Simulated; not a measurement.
# C3H2N at 8 levels of theory: results, times and hardware

C3H2N (SMILES C=[C]C#N) has 6 atoms, and is taken here as neutral and with spin multiplicity 2. A run at the CCSD(T)/def2-TZVPP level (152 basis functions) finished in 72 s, on 2 threads of an Arm Neoverse V2. Every run below took under five minutes.

Neighbour distances at the start: C–N 1.20 Å, C–C 1.32 to 1.34 Å, C–H 1.11 Å. Geometry optimisations, run with an electronic-structure code. Settings: unrestricted.

| Method | Basis | Energy (hartree) | Dipole (D) | Wall time | Hardware | Notes |
| --- | --- | --- | --- | --- | --- | --- |
| PBE-D4 | def2-SVP (66 functions) | −169.82696 | 3.67 | 6.5 s | 2 threads, Arm Neoverse V1 |  |
| r²SCAN-D4 | def2-TZVPP (152 functions) | −170.12717 | 3.91 | 62 s | 4 threads, Arm Neoverse V1 |  |
| HF | 6-31G* (64 functions) | −169.13839 | 3.59 | 9.4 s | 2 threads, Arm Neoverse V1 |  |
| B3LYP-D4 | def2-TZVPP (152 functions) | −170.23337 | 3.90 | 37 s | 4 threads, Arm Neoverse V1 |  |
| PBE0-D4 | def2-TZVPP (152 functions) | −170.01618 | 3.89 | 72 s | 2 threads, Arm Neoverse V1 |  |
| B2PLYP | def2-TZVPP (152 functions) | −170.07997 | – | 1.9 min | 4 threads, Intel Xeon Platinum 8488C (Sapphire Rapids) | 4 frozen orbitals |

No ratio to PBE-D4/def2-SVP is drawn for the higher levels, since the runs differ in hardware or settings. ⟨S²⟩ of the unrestricted determinant reaches 1.49, against 0.75 for a pure spin state.

Another geometry was used too. Neighbour distances: C–N 1.17 Å, C–C 1.30 to 1.34 Å, C–H 1.09 Å. Single points, computed with an electronic-structure code. Settings: def2-TZVPP (152 functions); unrestricted. Each one ran with 2 threads of an Arm Neoverse V2.

| Method | Energy (hartree) | Correlation energy (hartree) | Wall time | Notes |
| --- | --- | --- | --- | --- |
| PBE-D4 | −170.01663 | – | 1.9 s |  |
| CCSD(T) | −169.85376 | −0.65572 | 72 s | 4 frozen orbitals |

No cost ratio is given, since the runs differ in settings. ⟨S²⟩ of the unrestricted determinant reaches 1.37, against 0.75 for a pure spin state. The T1 diagnostic reaches 0.057, so coupled cluster is less dependable here than usual.

Neighbour distances at the start: C–N 1.17 Å, C–C 1.30 to 1.34 Å, C–H 1.09 Å. Geometry optimisation, computed with an electronic-structure code. Settings: def2-TZVPP (152 functions); unrestricted. MP2 (4 frozen orbitals) took 1.7 min on 2 threads of an Arm Neoverse V1. Result: energy −169.77651 hartree, correlation energy −0.58394 hartree.

⟨S²⟩ of the unrestricted determinant reaches 1.08, against 0.75 for a pure spin state.

The CCSD(T)/def2-TZVPP run was launched with `dft run in.yaml --threads 2 --pin off --events-out ev --progress --plain --max-ram 4352MiB`.

Each time is the wall time of a single run on a shared host, where other jobs can slow it. The program was a development build of December 2026, and later builds may differ in speed. Unless noted, its times include a search for a lower state from other starts. Results belong to these settings; their convergence is not shown here.
